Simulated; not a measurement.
# What PBE and r²SCAN cost for CaCu2O3

The system is a crystal of composition CaCu2O3. A run at the r²SCAN level (6 atoms, 14×14×14 k mesh) needed 29 s, on 1 thread of an AMD EPYC 9R45 (Zen 5). Every run below took under a minute.

Starting cell: 6 atoms, space group I4/mmm, edges of 7.301 Å, angles of 154.3°, 154.3° and 36.7°, 12.20 Å³ per atom. Relaxation of cell and atoms, run with an electronic-structure code. Further output: populations. Settings: plane waves to 420 eV with PAW; a 5×5×5 k mesh; spin-polarised. PBE took 20 s on 1 thread of an AMD EPYC 9R45 (Zen 5). Result: relaxed volume 11.13 Å³/atom, no gap.

Another cell: 6 atoms, space group I4/mmm, edges of 6.728 Å, angles of 152°, 152° and 40.1°, 11.19 Å³ per atom. Single point with forces and stress, computed with an electronic-structure code. Settings: plane waves to 500 eV with PAW; a 14×14×14 k mesh; no spin polarisation. r²SCAN took 29 s on 1 thread of an AMD EPYC 9R45 (Zen 5). Result: no gap, pressure −5.1 GPa, largest force 0.140 eV/Å.

The r²SCAN run was launched with `dft run input.yaml --threads 1 --pin off --max-ram 2560MiB --backend cpu --events-out ev --progress --plain --runs-dir out`.

Each time is the wall time of a single run on a shared host, where other jobs can slow it. The program was a development build of December 2026, and later builds may differ in speed. The 5×5×5 mesh is coarse, and a denser one would cost more. Some runs may not have reached the lowest state. Results belong to these settings; their convergence is not shown here.
